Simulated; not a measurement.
# Timings for ScAl2N3: PBE and r²SCAN

The system is a crystal of composition ScAl2N3. A run at the r²SCAN level (12 atoms, 6×6×6 k mesh) took 27 s, on 1 thread of an Intel Xeon 6975P-C (Granite Rapids). Every run below took under a minute.

Cell: 12 atoms, space group Cmc2_1, edges of 5.696, 5.696 and 5.023 Å, angles of 90°, 90° and 59.8°, 11.74 Å³ per atom. Single points, run with an electronic-structure code. Settings: a 6×6×6 k mesh; no spin polarisation. Each run used 1 thread of an Intel Xeon 6975P-C (Granite Rapids).

| Method | Basis | Gap (eV) | Pressure (GPa) | Largest force (eV/Å) | Wall time | Notes |
| --- | --- | --- | --- | --- | --- | --- |
| PBE | PAW, 420 eV | 2.99 | – | – | 23 s | started from an earlier run; also analysis of states |
| r²SCAN | PAW, 500 eV | 3.42 | −3.5 | 0.128 | 27 s | also forces and stress |

No cost ratio is given, since the runs differ in settings.

The r²SCAN run was launched with `dft run input.yaml --threads 1 --pin off --max-ram 2560MiB --backend cpu --events-out ev --progress --plain --runs-dir out`.

Times are wall-clock times, each measured once on a shared host, where other jobs can slow it. The program was a development build of December 2026, and later builds may differ in speed. Gaps are read on the k mesh, which can miss the band edges. Results belong to these settings; their convergence is not shown here.
